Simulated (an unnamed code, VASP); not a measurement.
# What r²SCAN cost for CaTlI3

The system is a crystal of composition CaTlI3. A relaxation of cell and atoms at the r²SCAN+rVV10 level (10 atoms, 4×4×4 k mesh) finished in 74 s in the unnamed code, on 4 threads of an Arm Neoverse V1.

Starting cell: 10 atoms, space group Pm-3m, edges of 8.573 Å, angles of 60°, 44.55 Å³ per atom. Relaxation of cell and atoms, computed with the unnamed code. Settings: plane waves to 500 eV with PAW; a 4×4×4 k mesh; no spin polarisation. r²SCAN+rVV10 took 74 s on 4 threads of an Arm Neoverse V1. Result: relaxed volume 46.09 Å³/atom, no gap.

The cell is the same as at the start above. Single point with fields on a grid, run with VASP 6.6.1. Settings: plane waves to 500 eV with PAW (Ca_sv, I, Tl_d); a 4×4×4 k mesh; no spin polarisation. PBEsol result: no gap, pressure 0.0 GPa.

The r²SCAN+rVV10 run was launched with `dft run input.yaml --threads 4 --pin off --max-ram 4608MiB --backend cpu --events-out ev --progress --plain --runs-dir out`.

Times are wall-clock times, each measured once on a host shared with other jobs, which makes it rough. The times of the unnamed code are those of a development build of December 2026. The results hold for the settings shown, and need not be converged.
